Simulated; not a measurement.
# What r²SCAN and CCSD(T) cost for LiMgN2H2Br

LiMgN2H2Br has 7 atoms, and is taken here as neutral and with spin multiplicity 1. A run at the CCSD(T)/def2-SVP level (97 basis functions) needed 21 s, on 1 thread of an Arm Neoverse V1. Every run below took under a minute.

Neighbour distances include: Mg–Br 2.56 Å, Li–Br 2.41 Å, Mg–N 2.12 Å, Li–Mg 3.01 Å. Single points, run with an electronic-structure code. Hardware for each run: 1 thread of an Arm Neoverse V1.
- MP2 (def2-TZVPP, 189 functions; 12 frozen orbitals): 10 s; energy −2890.58563 hartree, correlation energy −0.92392 hartree
- CCSD(T) (def2-SVP, 97 functions; 12 frozen orbitals): 21 s; energy −2889.79162 hartree, correlation energy −0.65125 hartree

No ratio is drawn from the two times, since the runs differ in settings.

Another geometry was used too. Neighbour distances include: Mg–Br 2.52 Å, Li–Br 2.38 Å, Mg–N 2.05 Å, Li–Mg 2.95 Å. Single point, computed with an electronic-structure code. Settings: def2-SVP (97 functions); no search from other starts. r²SCAN-D4 took 3.9 s on 1 thread of an Arm Neoverse V1. Result: energy −2891.95698 hartree.

The CCSD(T)/def2-SVP run was launched with `dft run input.yaml --threads 1 --pin off --max-ram 2610MiB --events-out events.jsonl --progress --plain --runs-dir runs`.

Each time is the wall time of a single run on a shared host, where other jobs can slow it. The times of the program are those of a development build of December 2026. Unless noted, its times include a search for a lower state from other starts. Results belong to these settings; their convergence is not shown here.
